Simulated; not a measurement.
# How long does r²SCAN take for C4H6BNS?

C4H6BNS (SMILES Bc1ccn(S)c1) has 13 atoms, and is taken here as neutral and with spin multiplicity 1. A run at the r²SCAN-D4/def2-SVP level (132 basis functions) needed 1.6 s, on 2 threads of an Intel Xeon 6975P-C (Granite Rapids). Every run below took under ten seconds.

Neighbour distances include: N–S 1.71 Å, C–N 1.36 to 1.38 Å, C–C 1.36 to 1.43 Å, B–C 1.52 Å. Single points, run with an electronic-structure code. Each one ran with 2 threads of an Intel Xeon 6975P-C (Granite Rapids).
- r²SCAN-D4 (def2-SVP, 132 functions; no search from other starts): 1.6 s; energy −633.31839 hartree, HOMO–LUMO gap 3.97 eV
- HF (STO-3G, 45 functions): 0.18 s; energy −624.35561 hartree

No ratio is drawn from the two times, since the runs differ in settings.

The r²SCAN-D4/def2-SVP run was launched with `dft run input.yaml --threads 2 --pin off --max-ram 5220MiB --events-out events.jsonl --progress --plain --runs-dir runs`.

Each time is the wall time of a single run on a shared host, where other jobs can slow it. The program was a development build of December 2026, and later builds may differ in speed. Unless noted, its times include a search for a lower state from other starts. Results belong to these settings; their convergence is not shown here.
